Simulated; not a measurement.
# How long does CCSD(T) take for C2H10GeN2Si?

C2H10GeN2Si (SMILES N[SiH]1C[CH2][GeH2][NH]1) has 16 atoms, and is taken here as neutral and with spin multiplicity 1. A run at the CCSD(T)/def2-SVP level (156 basis functions) took 45 s, on 4 threads of an Arm Neoverse V1. Every run below took under a minute.

Neighbour distances include: Ge–N 1.85 Å, Ge–C 1.98 Å, Si–N 1.74 Å, Si–C 1.90 Å. Single points, run with an electronic-structure code. Each one ran with 4 threads of an Arm Neoverse V1.
- PBE0 (def2-SVPD, 222 functions; also forces): 8.4 s; energy −2557.22477 hartree, HOMO–LUMO gap 7.15 eV, dipole 1.01 D
- MP2 (def2-TZVPP, 354 functions; 18 frozen orbitals): 12 s; energy −2556.07947 hartree, correlation energy −1.15075 hartree
- CCSD(T) (def2-SVP, 156 functions; 18 frozen orbitals): 45 s; energy −2555.36990 hartree, correlation energy −1.03457 hartree

No ratio to PBE0/def2-SVPD is drawn for MP2/def2-TZVPP or CCSD(T)/def2-SVP, since the runs differ in settings.

Another geometry was used too. Neighbour distances include: Ge–N 1.82 Å, Ge–C 1.97 Å, Si–N 1.73 Å, Si–C 1.90 Å. Single point, computed with an electronic-structure code. Settings: def2-SVP (156 functions); no search from other starts. r²SCAN-D4 took 2.7 s on 4 threads of an Arm Neoverse V1. Result: energy −2557.66121 hartree.

The CCSD(T)/def2-SVP run was launched with `dft run input.yaml --threads 4 --pin off --max-ram 7830MiB --events-out events.jsonl --progress --plain --runs-dir runs`.

Times are wall-clock times, each measured once on a host shared with other jobs, which makes it rough. The times of the program are those of a development build of December 2026. Unless noted, its times include a search for a lower state from other starts. Results belong to these settings; their convergence is not shown here.
